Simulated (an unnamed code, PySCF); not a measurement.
C5H11Br: results and run times by method

C5H11Br (SMILES CC(C)(C)CBr) has 17 atoms, and is taken here as neutral and with spin multiplicity 1. A run at the CCSD(T)/def2-SVP level (157 basis functions) took 49 s in the unnamed code, on 4 threads of an Arm Neoverse V1.

Neighbour distances: C–Br 1.95 Å, C–C 1.53 Å, C–H 1.09 Å. TDDFT calculations with polarisability, run with PySCF 2.14.0 (with in-house routines). Settings: density fitting.

Method  Basis                      Lowest singlet excitation (eV)  HOMO–LUMO gap (eV)  Notes
OLYP    cc-pVDZ (152 functions)    6.32                            5.96                6 singlets and 5 triplets; Tamm–Dancoff; continuum solvent, dimethylsulfoxide
PBE0    def2-SVPD (229 functions)  6.19                            7.74                6 singlets and 2 triplets; also fields on a grid

Another geometry was used too. Neighbour distances: C–Br 1.95 Å, C–C 1.53 Å, C–H 1.10 Å. Single points, computed with the unnamed code. Each one ran with 4 threads of an Arm Neoverse V1.

Method   Basis                       Energy (hartree)  Correlation energy (hartree)  Wall time  Notes
MP2      def2-TZVPP (357 functions)  −2769.40834       −1.16850                      12 s       14 frozen orbitals
CCSD(T)  def2-SVP (157 functions)    −2768.77335       −1.06080                      49 s       14 frozen orbitals

No cost ratio is given, since the runs differ in settings.

Neighbour distances: C–Br 1.95 Å, C–C 1.53 Å, C–H 1.09 Å. Single point, run with the unnamed code. Settings: def2-SVP (157 functions); no search from other starts. r²SCAN-D4 took 2.5 s on 4 threads of an Arm Neoverse V1. Result: energy −2770.73426 hartree.

The CCSD(T)/def2-SVP run was launched with:
    dft run input.yaml --threads 4 --pin off --max-ram 7830MiB --events-out events.jsonl --progress --plain --runs-dir runs

Times are wall-clock times, each measured once on a host shared with other jobs, which makes it rough. The unnamed code was a development build of December 2026, and later builds may differ in speed. Unless noted, its times include a search for a lower state from other starts. Results belong to these settings; their convergence is not shown here.
